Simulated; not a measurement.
# How long does RPA@PBE take for Cr3S3?

Cr3S3 has 6 atoms, and is taken here with a charge of −1 and with spin multiplicity 2. A run at the RPA@PBE/def2-TZVPD level (282 basis functions) finished in 24 s, on 4 threads of an Arm Neoverse V2, building on an earlier run. Every run below took under a minute.

Neighbour distances: Cr–Cr 1.74 to 2.71 Å, Cr–S 2.04 to 2.34 Å. Single points, computed with an electronic-structure code. Settings: def2-TZVPD (282 functions); unrestricted; no search from other starts; started from an earlier run. Each one ran with 4 threads of an Arm Neoverse V2.

| Method | Energy (hartree) | Correlation energy (hartree) | Wall time | Notes |
| --- | --- | --- | --- | --- |
| BLYP-D4 | −4328.46646 | – | 16 s |  |
| PBE-D4 | −4327.13783 | – | 14 s | also forces |
| r²SCAN-D4 | −4328.12259 | – | 31 s |  |
| LC-ωPBE | −4327.23315 | – | 45 s |  |
| PBE0-D4 | −4327.15254 | – | 25 s |  |
| MP2 | −4324.24057 | −1.67347 | 44 s | 30 frozen orbitals |
| RPA@PBE | −4325.16686 | −3.21772 | 24 s | 30 frozen orbitals |

No ratio to PBE-D4 is drawn for the higher levels, since the runs differ in settings. ⟨S²⟩ of the unrestricted determinant reaches 7.85, against 0.75 for a pure spin state.

The RPA@PBE run was launched with `dft run in.yaml --threads 4 --pin off --events-out ev --progress --plain --max-ram 4787MiB`.

Each time is the wall time of a single run on a host shared with other jobs, which makes it rough. The times of the program are those of a development build of December 2026. Results belong to these settings; their convergence is not shown here.
